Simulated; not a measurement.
# C4H5BSSe: results and run times by method

C4H5BSSe (SMILES Bc1cc(S)c[se]1) has 12 atoms, and is taken here as neutral and with spin multiplicity 1. A run at the CCSD(T)/def2-SVP level (145 basis functions) took 1.7 min, on 2 threads of an Intel Xeon at 2.5 GHz (Skylake/Cascade Lake). Every run below took under five minutes.

Neighbour distances include: C–Se 1.85 to 1.89 Å, C–S 1.78 Å, C–C 1.38 to 1.42 Å, B–C 1.52 Å. Single points, run with an electronic-structure code. Hardware for each run: 2 threads of an Intel Xeon at 2.5 GHz (Skylake/Cascade Lake).
- MP2 (def2-TZVPP, 315 functions; 19 frozen orbitals): 44 s; energy −2977.66219 hartree, correlation energy −1.18395 hartree
- CCSD(T) (def2-SVP, 145 functions; 19 frozen orbitals): 1.7 min; energy −2976.90238 hartree, correlation energy −1.05838 hartree

No ratio is drawn from the two times, since the runs differ in settings.

Another geometry was used too. Neighbour distances include: C–Se 1.84 to 1.89 Å, C–S 1.77 Å, C–C 1.37 to 1.41 Å, B–C 1.52 Å. Single point, computed with an electronic-structure code. Settings: def2-SVP (145 functions); no search from other starts. r²SCAN-D4 took 6.9 s on 2 threads of an Intel Xeon at 2.5 GHz (Skylake/Cascade Lake). Result: energy −2979.30892 hartree, HOMO–LUMO gap 2.71 eV.

The CCSD(T)/def2-SVP run was launched with `dft run input.yaml --threads 2 --pin off --max-ram 5220MiB --events-out events.jsonl --progress --plain --runs-dir runs`.

Times are wall-clock times, each measured once on a host shared with other jobs, which makes it rough. The program was a development build of December 2026, and later builds may differ in speed. Unless noted, its times include a search for a lower state from other starts. Results belong to these settings; their convergence is not shown here.
